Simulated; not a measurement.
# C3H7BZn at 4 levels of theory: results, times and hardware

C3H7BZn has 12 atoms, and is taken here as neutral and with spin multiplicity 1. A run at the CCSD(T)/def2-SVP level (122 basis functions) finished in 25 s, on 2 threads of an Arm Neoverse V2.

Neighbour distances include: Zn–B 2.25 Å, C–C 1.35 Å, B–C 1.56 to 1.59 Å, C–H 1.09 to 1.10 Å. Single points, run with an electronic-structure code. Each one ran with 2 threads of an Arm Neoverse V2.
- PBE0 (def2-SVPD, 170 functions; also forces): 5.7 s; energy −1921.96314 hartree, HOMO–LUMO gap 4.14 eV, dipole 1.43 D
- MP2 (def2-TZVPP, 286 functions; 9 frozen orbitals): 10 s; energy −1921.62511 hartree, correlation energy −1.45466 hartree
- CCSD(T) (def2-SVP, 122 functions; 9 frozen orbitals): 25 s; energy −1920.70968 hartree, correlation energy −0.93824 hartree

No ratio to PBE0/def2-SVPD is drawn for MP2/def2-TZVPP or CCSD(T)/def2-SVP, since the runs differ in settings.

Another geometry was used too. Neighbour distances include: Zn–B 2.13 Å, C–C 1.33 Å, B–C 1.57 to 1.60 Å, C–H 1.08 to 1.09 Å. Single point, run with an electronic-structure code. Settings: def2-SVP (122 functions); no search from other starts. r²SCAN-D4 took 2.4 s on 2 threads of an Arm Neoverse V2. Result: energy −1922.26189 hartree.

The CCSD(T)/def2-SVP run was launched with `dft run input.yaml --threads 2 --pin off --max-ram 4350MiB --events-out events.jsonl --progress --plain --runs-dir runs`.

Each time is the wall time of a single run on a host shared with other jobs, which makes it rough. The times of the program are those of a development build of December 2026. Unless noted, its times include a search for a lower state from other starts. Results belong to these settings; their convergence is not shown here.
